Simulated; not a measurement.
# LaIn26P26: results and run times by method

The system is a supercell of composition LaIn26P26 with a charge of +3 per cell. A run at the HSE06 level (53 atoms, 1×1×1 shifted k mesh) needed 36 s, on one NVIDIA H100 GPU and 2 threads of an AMD EPYC 7R13 (Zen 3). Every run below took under a minute.

Cell: 53 atoms, edges of 12.533 Å, angles of 60°, 26.27 Å³ per atom. Single points with forces, computed with an electronic-structure code. Settings: no spin polarisation. Hardware for each run: one NVIDIA H100 GPU and 2 threads of an AMD EPYC 7R13 (Zen 3).
- PBE (plane waves to 420 eV with PAW (an earlier set); 2×2×2 shifted mesh): 6.0 s; no gap, largest force 0.260 eV/Å
- r²SCAN (plane waves to 500 eV with PAW (an earlier set); 1×1×1 shifted mesh): 4.6 s; no gap, largest force 0.146 eV/Å
- HSE06 (plane waves to 420 eV with PAW (an earlier set); 1×1×1 shifted mesh): 36 s; largest force 0.211 eV/Å

No ratio to PBE is drawn for r²SCAN or HSE06, since the runs differ in settings. At one k point in this cell, the results of HSE06 may be off.

Each time is the wall time of a single run on a shared host, where other jobs can slow it. Other jobs may have used the GPU too. The program was a development build of December 2026, and later builds may differ in speed. The 1×1×1 mesh is coarse, and a denser one would cost more. The results hold for the settings shown, and need not be converged.
